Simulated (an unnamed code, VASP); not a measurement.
# How long does r²SCAN take for PdAl3?

The system is a crystal of composition PdAl3. A relaxation of cell and atoms at the r²SCAN level (4 atoms, 14×14×14 k mesh) needed 61 s in the unnamed code, on 1 thread of an Arm Neoverse V1.

Starting cell: 4 atoms, space group Fm-3m, edges of 4.416 Å, angles of 60°, 15.23 Å³ per atom. Relaxation of cell and atoms, run with the unnamed code. Settings: plane waves to 500 eV with PAW; a 14×14×14 k mesh; no spin polarisation. r²SCAN took 61 s on 1 thread of an Arm Neoverse V1. Result: relaxed volume 15.27 Å³/atom, no gap.

Starting cell: 4 atoms, space group Fm-3m, edges of 4.461 Å, angles of 60°, 15.70 Å³ per atom. Relaxation of cell and atoms, run with VASP 6.6.1. Settings: plane waves to 500 eV with PAW (Al, Pd); a 12×12×12 k mesh; no spin polarisation; PBE. Result: relaxed volume 15.76 Å³/atom, no gap.

The r²SCAN run was launched with `dft run input.yaml --threads 1 --pin off --max-ram 2560MiB --backend cpu --events-out ev --progress --plain --runs-dir out`.

Times are wall-clock times, each measured once on a shared host, where other jobs can slow it. The times of the unnamed code are those of a development build of December 2026. Results belong to these settings; their convergence is not shown here.
